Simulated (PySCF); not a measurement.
Timings for C4H7FO2S: ωB97X-D and PBE0

C4H7FO2S (SMILES COC1(F)CCS1=O) has 15 atoms, and is taken here as neutral and with spin multiplicity 1. An NMR calculation at the PBE0/pcSseg-1 level (178 basis functions) finished in 23 s in PySCF, on 1 thread of an Arm Neoverse V2. Every run below took under a minute.

Neighbour distances include: S–O 1.46 Å, C–S 1.87 to 1.92 Å, C–F 1.39 Å, C–O 1.35 to 1.43 Å. NMR calculations with field gradients, run with PySCF 2.14.0 (with in-house routines). Settings: density fitting. Each run used 1 thread of an Arm Neoverse V2.

Method   Basis                     Mean C shielding (ppm)  Mean H shielding (ppm)  HOMO–LUMO gap (eV)  Wall time  Notes
PBE0     pcSseg-1 (178 functions)  121.9                   28.37                   6.67                23 s
ωB97X-D  STO-3G (51 functions)     183.3                   31.09                   9.94                10 s       also fields on a grid

No cost ratio is given, since the runs differ in settings.

Each time is the wall time of a single run on a host shared with other jobs, which makes it rough. Results belong to these settings; their convergence is not shown here.
